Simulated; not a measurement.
# Timings for C2H9GaN: PBE, CCSD(T) and more

C2H9GaN has 13 atoms, and is taken here as neutral and with spin multiplicity 2. A run at the CCSD(T)/def2-SVP level (119 basis functions) finished in 20 s, on 8 threads of an Arm Neoverse V1.

Neighbour distances: Ga–N 2.21 Å, Ga–C 2.01 Å, N–H 1.02 Å, C–H 1.10 Å. Single points, computed with an electronic-structure code. Settings: def2-SVP (119 functions); unrestricted. Hardware for each run: 8 threads of an Arm Neoverse V1.

| Method | Energy (hartree) | Correlation energy (hartree) | Wall time | Notes |
| --- | --- | --- | --- | --- |
| BLYP | −2060.84477 | – | 1.0 s |  |
| PBE | −2060.38253 | – | 1.1 s |  |
| r²SCAN | −2060.77709 | – | 2.4 s |  |
| HF | −2058.31480 | – | 0.76 s |  |
| B3LYP | −2060.92249 | – | 1.4 s |  |
| CAM-B3LYP | −2060.90365 | – | 1.7 s |  |
| ωB97M-V | −2060.67345 | – | 5.4 s |  |
| B2PLYP | −2060.33374 | – | 1.7 s | 12 frozen orbitals |
| MP2 | −2059.00340 | −0.68859 | 0.89 s | 12 frozen orbitals |
| RPA@PBE | −2059.38280 | −1.11355 | 2.6 s | 12 frozen orbitals |
| CCSD(T) | −2059.06545 | −0.75065 | 20 s | 12 frozen orbitals |

No ratio to PBE is drawn for the higher levels, because of different settings or searches for a lower state. MP2 gives 92 % of the correlation energy of CCSD(T).

The CCSD(T) run was launched with `dft run in.yaml --threads 8 --pin off --max-ram 17400MiB --events-out events.jsonl --progress --plain --runs-dir runs`.

Each time is the wall time of a single run on a shared host, where other jobs can slow it. The program was a development build of December 2026, and later builds may differ in speed. Unless noted, its times include a search for a lower state from other starts. Results belong to these settings; their convergence is not shown here.
